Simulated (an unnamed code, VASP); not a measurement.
# How long does HSE06 take for Si15O32?

The system is a supercell of composition Si15O32 with a charge of −3 per cell. A run at the HSE06 level (47 atoms, 1×1×1 k mesh) finished in 56 min in VASP, on one NVIDIA H100 GPU and 4 MPI ranks on an AMD EPYC 7R13 (Zen 3).

Cell: 47 atoms, edges of 10.098 Å, angles of 119.6°, 119.6° and 90.7°, 15.59 Å³ per atom. Single points with forces, stress and populations, computed with VASP 6.6.1. Settings: a 1×1×1 k mesh; spin-polarised; total moment held.

| Method | Basis | Largest force (eV/Å) | Net moment (μB) | Wall time | Hardware | Notes |
| --- | --- | --- | --- | --- | --- | --- |
| r²SCAN | PAW (O, Si), 580 eV | 0.793 | 1.00 | 44 min | 1 MPI rank, Intel Xeon |  |
| HSE06 | PAW (O, Si), 520 eV | 2.438 | 1.00 | 56 min | 1 × NVIDIA H100 + 4 MPI ranks, AMD EPYC 7R13 (Zen 3) | PRECFOCK = Fast |

No ratio is drawn from the two times, since the runs differ in hardware and settings. The forces show that the atoms are well away from equilibrium. The times of r²SCAN and HSE06 include a first step with PBE, which took 13 min and 8.6 min. A busy host probably lengthened the run of HSE06.

The cell is the same as above. Single points with forces, computed with the unnamed code. Settings: spin-polarised; total moment held. Each one ran with 8 threads of an AMD EPYC 9R45 (Zen 5).

| Method | Basis | k mesh | Gap (eV) | Largest force (eV/Å) | Net moment (μB) |
| --- | --- | --- | --- | --- | --- |
| PBE | PAW (an earlier set), 420 eV | 1×1×1 shifted | 0.06 | 0.131 | 1.00 |
| r²SCAN | PAW (an earlier set), 500 eV | 1×1×1 | 0.06 | 0.707 | 1.00 |

Each step of the HSE06 run was launched with `mpirun -np 4 vasp_gam > vasp.out`.

Each time is the wall time of a single run on a shared host, where other jobs can slow it. Other jobs may have used the GPU too. The unnamed code was a development build of December 2026. Gaps lie between the cell's highest filled and lowest empty level on the k mesh. The 1×1×1 mesh is coarse, and a denser one would cost more. Results belong to these settings; their convergence is not shown here.
